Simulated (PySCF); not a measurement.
C3H2BrN: results and run times by method

C3H2BrN (SMILES N=[C][C+]=CBr) has 7 atoms, and is taken here with a charge of +1 and with spin multiplicity 2. A run at the B3LYP-D3(BJ)/def2-TZVP level (184 basis functions) took 26 s in PySCF, on 1 thread of an Intel Xeon at 2.7 GHz. Every run below took under a minute.

Neighbour distances include: C–Br 1.84 Å, C–N 1.17 Å, C–C 1.32 Å, N–H 1.01 Å. Single points, computed with PySCF 2.14.0 (with in-house routines). Settings: def2-TZVP (184 functions); unrestricted; density fitting. Hardware for each run: 1 thread of an Intel Xeon at 2.7 GHz.

Method        Energy (hartree)  Wall time
HF            −2741.32291       12 s
B3LYP-D3(BJ)  −2744.12585       26 s

With matching settings and hardware, B3LYP-D3(BJ) took about 2.1 times as long as HF. ⟨S²⟩ of the unrestricted determinant reaches 1.21, against 0.75 for a pure spin state.

Times are wall-clock times, each measured once on a host shared with other jobs, which makes it rough. Results belong to these settings; their convergence is not shown here.
